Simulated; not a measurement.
C4H3F3O3 at 5 levels of theory: results, times and hardware

C4H3F3O3 (SMILES CC(=O)OC(=O)C(F)(F)F) has 13 atoms, and is taken here as neutral and with spin multiplicity 1. A geometry optimisation at the B3LYP-D4/def2-TZVP level (328 basis functions) finished in 5.4 min, on 4 threads of an Intel Xeon at 2.5 GHz (Skylake/Cascade Lake).

Neighbour distances at the start: C–F 1.34 to 1.35 Å, C–O 1.20 to 1.43 Å, C–C 1.50 to 1.55 Å, C–H 1.10 to 1.11 Å. Geometry optimisations, run with an electronic-structure code.

Method     Basis                      Energy (hartree)  Dipole (D)  Wall time  Hardware
PBE-D4     def2-SVP (155 functions)   −678.25874        3.46        22 s       4 threads, Intel Xeon at 2.5 GHz (Skylake/Cascade Lake)
r²SCAN-D4  def2-TZVP (328 functions)  −679.43187        3.82        2.6 min    4 threads, Intel Xeon at 2.5 GHz (Skylake/Cascade Lake)
HF         6-31G* (156 functions)     −676.14691        3.84        84 s       4 threads, Intel Xeon at 2.5 GHz (Skylake/Cascade Lake)
B3LYP-D4   def2-TZVP (328 functions)  −679.75142        3.79        5.4 min    4 threads, Intel Xeon at 2.5 GHz (Skylake/Cascade Lake)
PBE0-D4    def2-TZVP (328 functions)  −679.04722        3.76        48 s       4 threads, AMD EPYC 9R45 (Zen 5)

No ratio to PBE-D4/def2-SVP is drawn for r²SCAN-D4/def2-TZVP, B3LYP-D4/def2-TZVP or PBE0-D4/def2-TZVP, since the runs differ in hardware or settings.

The B3LYP-D4/def2-TZVP run was launched with:
    dft run input.yaml --threads 4 --pin off --max-ram 10240MiB --backend cpu --events-out ev --progress --plain --runs-dir out

Times are wall-clock times, each measured once on a host shared with other jobs, which makes it rough. The program was a development build of December 2026, and later builds may differ in speed. Unless noted, its times include a search for a lower state from other starts. The results hold for the settings shown, and need not be converged.
